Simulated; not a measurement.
# CH6GaNO at 8 levels of theory: results, times and hardware

CH6GaNO (SMILES N[CH2][GaH][OH]) has 10 atoms, and is taken here as neutral and with spin multiplicity 1. A run at the CCSD(T)/def2-TZVPP level (225 basis functions) finished in 2.0 min, on 4 threads of an Arm Neoverse V2. Every run below took under five minutes.

Neighbour distances include: Ga–O 1.80 Å, Ga–C 1.99 Å, C–N 1.46 Å, Ga–H 1.57 Å. Single points, computed with an electronic-structure code. Each one ran with 4 threads of an Arm Neoverse V2.

| Method | Basis | Energy (hartree) | Correlation energy (hartree) | HOMO–LUMO gap (eV) | Dipole (D) | Wall time | Notes |
| --- | --- | --- | --- | --- | --- | --- | --- |
| PBE-D4 | def2-TZVPP (225 functions) | −2096.14064 | – | 3.36 | 1.23 | 2.0 s | also forces |
| r²SCAN-D4 | def2-TZVPP (225 functions) | −2096.52750 | – | 3.87 | 1.22 | 4.1 s | also forces |
| PBE0-D4 | def2-TZVPP (225 functions) | −2096.18690 | – | 5.43 | – | 2.5 s |  |
| ωB97M-V | def2-TZVPP (225 functions) | −2096.45305 | – | 9.34 | 1.11 | 9.5 s | also forces |
| ωB97X-V | def2-TZVPP (225 functions) | −2096.39737 | – | 9.68 | – | 6.5 s |  |
| B2PLYP | def2-TZVPP (225 functions) | −2096.13492 | – | – | – | 4.3 s | 12 frozen orbitals |
| MP2 | def2-QZVPP (440 functions) | −2095.21236 | −1.16286 | – | – | 19 s | 12 frozen orbitals |
| CCSD(T) | def2-TZVPP (225 functions) | −2094.92220 | −0.92180 | – | – | 2.0 min | 12 frozen orbitals |

With matching settings and hardware, r²SCAN-D4/def2-TZVPP took about 2.0 times as long as PBE-D4/def2-TZVPP, and ωB97M-V/def2-TZVPP about 4.6 times. No ratio to PBE-D4/def2-TZVPP is drawn for the other higher levels, since the runs differ in settings.

The CCSD(T)/def2-TZVPP run was launched with `dft run in.yaml --threads 4 --pin off --events-out ev --progress --plain --max-ram 10444MiB`.

Times are wall-clock times, each measured once on a shared host, where other jobs can slow it. The times of the program are those of a development build of December 2026. Unless noted, its times include a search for a lower state from other starts. The results hold for the settings shown, and need not be converged.
